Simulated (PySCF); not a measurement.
# The cost of calculations on C11H18N2O3

C11H18N2O3 (SMILES CC(C)CC1NC(=O)C2(O)CCCN2C1=O) has 34 atoms, and is taken here as neutral and with spin multiplicity 1. An NMR calculation at the B3LYP/pcSseg-1 level (362 basis functions) finished in 4.2 min in PySCF, on 1 thread of an AMD EPYC 9R14 (Zen 4). Every run below took under ten minutes.

Neighbour distances include: C–O 1.21 to 1.42 Å, C–N 1.34 to 1.46 Å, C–C 1.53 to 1.54 Å, O–H 0.96 Å. NMR calculations, run with PySCF 2.14.0 (with in-house routines). Settings: pcSseg-1 (362 functions); density fitting. Hardware for each run: 1 thread of an AMD EPYC 9R14 (Zen 4).

| Method | Mean C shielding (ppm) | Mean H shielding (ppm) | HOMO–LUMO gap (eV) | Wall time | Notes |
| --- | --- | --- | --- | --- | --- |
| PBE | 115.5 | 29.49 | 4.73 | 6.9 min |  |
| B3LYP | 114.1 | 29.72 | 6.80 | 4.2 min |  |
| PBE0 | 120.5 | 29.61 | 7.30 | 5.9 min | also fields on a grid |

No ratio to PBE is drawn for B3LYP or PBE0, because of different settings or possibly different loads on the hosts. A busy host probably lengthened the runs of PBE, B3LYP and PBE0.

Each time is the wall time of a single run on a shared host, where other jobs can slow it. Results belong to these settings; their convergence is not shown here.
